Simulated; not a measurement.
The cost of calculations on C4H8Cl

C4H8Cl (SMILES C1CC[Cl+]C1) has 13 atoms, and is taken here with a charge of +1 and with spin multiplicity 1. A run at the CCSD(T)/def2-SVP level (114 basis functions) finished in 21 s, on 2 threads of an Arm Neoverse N1. Every run below took under a minute.

Neighbour distances: C–Cl 1.91 Å, C–C 1.51 to 1.53 Å, C–H 1.10 Å. Single points, run with an electronic-structure code. Each run used 2 threads of an Arm Neoverse N1.

Method   Basis                       Energy (hartree)  Correlation energy (hartree)  HOMO–LUMO gap (eV)  Wall time  Notes
PBE0     def2-SVPD (171 functions)   −616.55105        –                             8.37                9.0 s      also forces
MP2      def2-TZVPP (278 functions)  −616.27782        −0.86152                      –                   13 s       9 frozen orbitals
CCSD(T)  def2-SVP (114 functions)    −615.85701        −0.77596                      –                   21 s       9 frozen orbitals

No ratio to PBE0/def2-SVPD is drawn for MP2/def2-TZVPP or CCSD(T)/def2-SVP, since the runs differ in settings.

Another geometry was used too. Neighbour distances: C–Cl 1.81 Å, C–C 1.52 to 1.53 Å, C–H 1.09 Å. Single point, computed with an electronic-structure code. Settings: def2-SVP (114 functions); no search from other starts. r²SCAN-D4 took 3.9 s on 2 threads of an Arm Neoverse N1. Result: energy −616.74331 hartree.

The CCSD(T)/def2-SVP run was launched with:
    dft run input.yaml --threads 2 --pin off --max-ram 4350MiB --events-out events.jsonl --progress --plain --runs-dir runs

Each time is the wall time of a single run on a shared host, where other jobs can slow it. The program was a development build of December 2026, and later builds may differ in speed. Unless noted, its times include a search for a lower state from other starts. Results belong to these settings; their convergence is not shown here.
